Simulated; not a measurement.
# CdZn3Se4 at 4 levels of theory: results, times and hardware

The system is a crystal of composition CdZn3Se4. A run at the HSE06 level (8 atoms, 4×4×4 k mesh) took 2.5 min, on 8 threads of an Intel Xeon 6975P-C (Granite Rapids).

Cell: 8 atoms, space group Cm, edges of 4.049, 7.036 and 7.049 Å, angles of 99.4°, 90° and 106.7°, 23.69 Å³ per atom. Single points with forces and stress, run with an electronic-structure code. Settings: no spin polarisation.

| Method | Basis | k mesh | Gap (eV) | Pressure (GPa) | Largest force (eV/Å) | Wall time | Hardware | Notes |
| --- | --- | --- | --- | --- | --- | --- | --- | --- |
| PBEsol | PAW (an earlier set), 420 eV | 4×4×2 | 0.90 | 0.0 | 0.017 | 3.6 s | 4 threads, Intel Xeon at 2.3 GHz |  |
| r²SCAN | PAW (an earlier set), 500 eV | 8×8×4 | 1.57 | 1.3 | 0.054 | 27 s | 4 threads, Intel Xeon 6975P-C (Granite Rapids) |  |
| HSE06 | PAW (an earlier set), 420 eV | 4×4×4 | 2.10 | 2.2 | 0.041 | 2.5 min | 8 threads, Intel Xeon 6975P-C (Granite Rapids) | also bands on a path |

No ratio to PBEsol is drawn for r²SCAN or HSE06, since the runs differ in hardware and settings.

Starting cell: 8 atoms, space group Cm, edges of 4.075, 7.059 and 7.059 Å, angles of 99.6°, 90° and 106.8°, 23.93 Å³ per atom. Relaxations of cell and atoms, run with an electronic-structure code. Settings: a 6×6×4 k mesh; no spin polarisation.

| Method | Basis | Relaxed volume (Å³/atom) | Gap (eV) | Wall time | Hardware |
| --- | --- | --- | --- | --- | --- |
| PBE | PAW (an earlier set), 420 eV | 25.04 | 0.86 | 55 s | 4 threads, Intel Xeon Platinum 8488C (Sapphire Rapids) |
| r²SCAN | PAW, 500 eV | 24.22 | 1.50 | 2.3 min | 4 threads, AMD EPYC 7R43 (Zen 3) |

No cost ratio is given, since the runs differ in hardware and settings.

The HSE06 run was launched with `dft run input.yaml --threads 8 --pin off --max-ram 22528MiB --backend cpu --events-out ev --progress --plain --runs-dir out`.

Times are wall-clock times, each measured once on a shared host, where other jobs can slow it. The times of the program are those of a development build of December 2026. Gaps are read on the k mesh, which can miss the band edges. Results belong to these settings; their convergence is not shown here.
